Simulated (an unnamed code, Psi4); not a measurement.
# Timings for SnBr2F2: PBE, CCSD(T) and more

SnBr2F2 (SMILES [F][Sn]([F])([Br])[Br]) has 5 atoms, and is taken here as neutral and with spin multiplicity 1. A run at the CCSD(T)/def2-TZVPP level (208 basis functions) took 4.8 min in the unnamed code, on 4 threads of an Arm Neoverse V1.

Neighbour distances: Sn–Br 2.42 Å, Sn–F 1.89 Å. Single points, run with the unnamed code. Settings: core potential. Hardware for each run: 4 threads of an Arm Neoverse V1.

| Method | Basis | Energy (hartree) | Correlation energy (hartree) | HOMO–LUMO gap (eV) | Dipole (D) | Wall time | Notes |
| --- | --- | --- | --- | --- | --- | --- | --- |
| LDA | def2-TZVPP (208 functions) | −5553.84088 | – | 3.67 | – | 1.3 s |  |
| revPBE-D4 | def2-TZVPP (208 functions) | −5562.09528 | – | 3.92 | – | 2.3 s |  |
| B97M-V | def2-TZVPP (208 functions) | −5561.55790 | – | 4.57 | – | 9.5 s |  |
| r²SCAN-D4 | def2-TZVPP (208 functions) | −5562.52774 | – | 4.38 | 1.94 | 6.0 s | also forces |
| BHLYP-D4 | def2-TZVPP (208 functions) | −5562.40092 | – | 8.15 | – | 4.5 s |  |
| HSE06-D4 | def2-TZVPP (208 functions) | −5561.77704 | – | 5.29 | – | 4.5 s |  |
| PBE0-D4 | def2-TZVPP (208 functions) | −5561.77739 | – | 6.06 | – | 4.5 s |  |
| B2PLYP | def2-TZVPP (208 functions) | −5561.47535 | – | – | – | 7.5 s | 24 frozen orbitals |
| MP2 | def2-QZVPP (374 functions) | −5559.68549 | −2.25430 | – | – | 21 s | 24 frozen orbitals |
| RPA@PBE | def2-TZVPP (208 functions) | −5559.18995 | −1.95948 | – | – | 6.5 s | 24 frozen orbitals |
| CCSD(T) | def2-TZVPP (208 functions) | −5558.71127 | −1.39301 | – | – | 4.8 min | 24 frozen orbitals |

On like hardware and at like settings, B2PLYP/def2-TZVPP took about 5.8 times as long as LDA/def2-TZVPP, RPA@PBE/def2-TZVPP about 5.0 times and CCSD(T)/def2-TZVPP about 220 times. No ratio to LDA/def2-TZVPP is drawn for r²SCAN-D4/def2-TZVPP or MP2/def2-QZVPP, since the runs differ in settings.

Neighbour distances: Sn–Br 2.42 Å, Sn–F 1.89 Å. Single points, computed with Psi4 1.11. Settings: density fitting; core potential. Each run used 2 threads of an Intel Xeon at 2.5 GHz (Skylake/Cascade Lake).

| Method | Basis | Energy (hartree) | Correlation energy (hartree) | HOMO–LUMO gap (eV) | Dipole (D) | Notes |
| --- | --- | --- | --- | --- | --- | --- |
| PBE-D4 | def2-TZVPP (208 functions) | −5561.59692 | – | 3.86 | 1.90 |  |
| r²SCAN-D4 | def2-TZVPP (208 functions) | −5562.52824 | – | 4.38 | 1.92 |  |
| B3LYP-D4 | def2-TZVPP (208 functions) | −5562.68508 | – | 5.47 | 2.05 |  |
| MP2 | def2-QZVPP (374 functions) | −5559.68466 | −2.25373 | – | – | 24 frozen orbitals; density fitting for correlation |

No ratio to PBE-D4/def2-TZVPP is drawn for r²SCAN-D4/def2-TZVPP, B3LYP-D4/def2-TZVPP or MP2/def2-QZVPP, since the runs differ in settings.

The CCSD(T)/def2-TZVPP run was launched with `dft run in.yaml --threads 4 --pin off --events-out ev --progress --plain --max-ram 10444MiB`.

Each time is the wall time of a single run on a shared host, where other jobs can slow it. The unnamed code was a development build of December 2026, and later builds may differ in speed. Unless noted, its times include a search for a lower state from other starts. Results belong to these settings; their convergence is not shown here.
